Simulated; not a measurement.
# How long does r²SCAN take for Ta6N6F?

The system is a supercell of composition Ta6N6F. A run at the r²SCAN level (13 atoms, 4×4×3 k mesh) needed 2.9 s, on 4 threads of an AMD EPYC 9R45 (Zen 5). Every run below took under ten seconds.

Cell: 13 atoms, edges of 5.178, 5.178 and 5.792 Å, angles of 90°, 90° and 120°, 10.35 Å³ per atom. Single points with forces, run with an electronic-structure code. Settings: no spin polarisation. Hardware for each run: 4 threads of an AMD EPYC 9R45 (Zen 5).
- LDA (plane waves to 420 eV with PAW (an earlier set); 4×4×3 mesh): 1.7 s; no gap, largest force 0.087 eV/Å
- PBEsol (plane waves to 420 eV with PAW (an earlier set); 7×7×6 mesh): 8.1 s; no gap, largest force 0.142 eV/Å
- r²SCAN (plane waves to 500 eV with PAW (an earlier set); 4×4×3 mesh): 2.9 s; no gap, largest force 0.328 eV/Å

No ratio to LDA is drawn for r²SCAN, since the runs differ in settings.

The r²SCAN run was launched with `dft run input.yaml --threads 4 --pin off --max-ram 9420MiB --backend cpu --events-out ev --progress --plain --runs-dir out`.

Each time is the wall time of a single run on a host shared with other jobs, which makes it rough. The program was a development build of December 2026, and later builds may differ in speed. The results hold for the settings shown, and need not be converged.
